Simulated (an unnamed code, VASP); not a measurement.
Mn3Sb2 at 2 levels of theory: results, times and hardware

The system is a crystal of composition Mn3Sb2. A run at the r²SCAN level (5 atoms, 6×6×4 k mesh) needed 21 s in the unnamed code, on 4 threads of an Arm Neoverse V2.

Cell: 5 atoms, space group P-6m2, edges of 4.321, 4.321 and 5.365 Å, angles of 90°, 90° and 120°, 17.35 Å³ per atom. Single points with forces, stress and populations, run with the unnamed code. Settings: a 6×6×4 k mesh; spin-polarised.

Method  Basis        Gap (eV)  Pressure (GPa)  Largest force (eV/Å)  Net moment (μB)  Wall time  Hardware
PBE     PAW, 420 eV  none      −0.1            0.003                 7.46             37 s       1 thread, Arm Neoverse V1
r²SCAN  PAW, 500 eV  none      9.0             0.414                 9.93             21 s       4 threads, Arm Neoverse V2

No ratio is drawn from the two times, since the runs differ in hardware and settings.

The starting cell is the same as above. Relaxation of cell and atoms, run with VASP 6.6.1. Further output: populations. Settings: plane waves to 600 eV with PAW (Mn_pv, Sb); a 6×6×4 k mesh; spin-polarised; r²SCAN with 1 MPI rank on an AMD EPYC (Zen 5). Result: relaxed volume 19.29 Å³/atom, no gap, net moment 10.57 μB.

r²SCAN includes a first step with PBE.

The r²SCAN (unnamed code) run was launched with:
    dft run input.yaml --threads 4 --pin off --max-ram 10240MiB --backend cpu --events-out ev --progress --plain --runs-dir out

Times are wall-clock times, each measured once on a shared host, where other jobs can slow it. The times of the unnamed code are those of a development build of December 2026. Some runs may not have reached the lowest state. Results belong to these settings; their convergence is not shown here.
